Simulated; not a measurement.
# The cost of calculations on VNH4O3

VNH4O3 has 9 atoms, and is taken here with a charge of +1 and with spin multiplicity 2. A run at the LC-ωPBE/def2-TZVPD level (241 basis functions) needed 16 s, on 4 threads of an Intel Xeon Platinum 8259CL (Cascade Lake).

Neighbour distances: V–O 1.55 to 1.78 Å, V–N 1.82 Å, O–H 0.96 Å, N–H 1.01 Å. Single points, run with an electronic-structure code. Hardware for each run: 4 threads of an Intel Xeon Platinum 8259CL (Cascade Lake).

| Method | Basis | Energy (hartree) | Wall time | Notes |
| --- | --- | --- | --- | --- |
| PBE-D3(BJ) | def2-mTZVP (136 functions) | −1226.24842 | 19 s | restricted open-shell; also forces |
| LC-ωPBE | def2-TZVPD (241 functions) | −1226.36268 | 16 s | unrestricted |

No ratio is drawn from the two times, since the runs differ in settings.

The LC-ωPBE/def2-TZVPD run was launched with `dft run in.yaml --threads 4 --pin off --events-out ev --progress --plain --max-ram 10444MiB`.

Each time is the wall time of a single run on a host shared with other jobs, which makes it rough. The program was a development build of December 2026, and later builds may differ in speed. Unless noted, its times include a search for a lower state from other starts. The results hold for the settings shown, and need not be converged.
